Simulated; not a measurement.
# C3H4FGeNO at 3 levels of theory: results, times and hardware

C3H4FGeNO (SMILES Fc1cn[c]([GeH3])o1) has 11 atoms, and is taken here as neutral and with spin multiplicity 1. A run at the CCSD(T)/def2-SVP level (136 basis functions) took 76 s, on 2 threads of an Intel Xeon at 2.5 GHz (Skylake/Cascade Lake). Every run below took under five minutes.

Neighbour distances include: Ge–C 1.96 Å, C–F 1.31 Å, C–O 1.34 to 1.38 Å, C–N 1.30 to 1.38 Å. Single points, run with an electronic-structure code. Each one ran with 2 threads of an Intel Xeon at 2.5 GHz (Skylake/Cascade Lake).

| Method | Basis | Energy (hartree) | Correlation energy (hartree) | Wall time | Notes |
| --- | --- | --- | --- | --- | --- |
| MP2 | def2-TZVPP (290 functions) | −2421.53843 | −1.39757 | 31 s | 15 frozen orbitals |
| CCSD(T) | def2-SVP (136 functions) | −2420.67199 | −1.20471 | 76 s | 15 frozen orbitals |

No cost ratio is given, since the runs differ in settings.

Another geometry was used too. Neighbour distances include: Ge–C 1.93 Å, C–F 1.32 Å, C–O 1.34 to 1.35 Å, C–N 1.29 to 1.36 Å. Single point, computed with an electronic-structure code. Settings: def2-SVP (136 functions); no search from other starts. r²SCAN-D4 took 4.8 s on 2 threads of an Intel Xeon at 2.5 GHz (Skylake/Cascade Lake). Result: energy −2422.80281 hartree, HOMO–LUMO gap 5.04 eV.

The CCSD(T)/def2-SVP run was launched with `dft run input.yaml --threads 2 --pin off --max-ram 5220MiB --events-out events.jsonl --progress --plain --runs-dir runs`.

Each time is the wall time of a single run on a shared host, where other jobs can slow it. The times of the program are those of a development build of December 2026. Unless noted, its times include a search for a lower state from other starts. Results belong to these settings; their convergence is not shown here.
